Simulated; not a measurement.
# GaAsO4: results and run times by method

The system is a crystal of composition GaAsO4. A run at the HSE06 level (18 atoms, 6×6×2 k mesh) needed 3.5 min, on one NVIDIA H100 GPU and 2 threads of an AMD EPYC 7R13 (Zen 3). Every run below took under five minutes.

Cell: 18 atoms, space group P3_121, edges of 4.998, 4.998 and 11.438 Å, angles of 90°, 90° and 120°, 13.75 Å³ per atom. Single points with forces, stress, bands on a path and fields on a grid, run with an electronic-structure code. Settings: a 6×6×2 k mesh; no spin polarisation. Each run used one NVIDIA H100 GPU and 2 threads of an AMD EPYC 7R13 (Zen 3).

| Method | Basis | Gap (eV) | Pressure (GPa) | Largest force (eV/Å) | Wall time |
| --- | --- | --- | --- | --- | --- |
| PBE | PAW, 420 eV | 3.52 | 6.5 | 0.546 | 9.8 s |
| r²SCAN | PAW, 500 eV | 4.14 | 0.0 | 0.001 | 9.8 s |
| HSE06 | PAW, 420 eV | 5.41 | −0.1 | 0.277 | 3.5 min |
| PBE0 | PAW, 420 eV | 6.15 | −0.2 | 0.273 | 3.7 min |

No ratio to PBE is drawn for r²SCAN, HSE06 or PBE0, since the runs differ in settings. The gap is 1.89 eV wider with HSE06 than with PBE.

Starting cell: 18 atoms, space group P3_121, edges of 4.993, 4.993 and 11.366 Å, angles of 90°, 90° and 120°, 13.63 Å³ per atom. Relaxations of cell and atoms, computed with an electronic-structure code. Further output: fields on a grid. Settings: plane waves to 560 eV with PAW; a 4×4×3 k mesh; no spin polarisation. Each one ran with 8 threads of an Intel Xeon Platinum 8488C (Sapphire Rapids).

| Method | Relaxed volume (Å³/atom) | Gap (eV) | Wall time |
| --- | --- | --- | --- |
| PBE | 14.64 | 3.19 | 38 s |
| r²SCAN | 13.75 | 4.14 | 41 s |

No ratio is drawn from the two times, because of possibly different numbers of steps. The cell relaxes to 13.75 Å³ per atom with r²SCAN, against 14.64 with PBE.

The r²SCAN (relaxation) run was launched with `dft run input.yaml --threads 8 --pin off --max-ram 24576MiB --backend cpu --events-out ev --progress --plain --runs-dir out`.

Each time is the wall time of a single run on a host shared with other jobs, which makes it rough. Other jobs may have used the GPU too. The program was a development build of December 2026, and later builds may differ in speed. Gaps are read on the k mesh, which can miss the band edges. The results hold for the settings shown, and need not be converged.
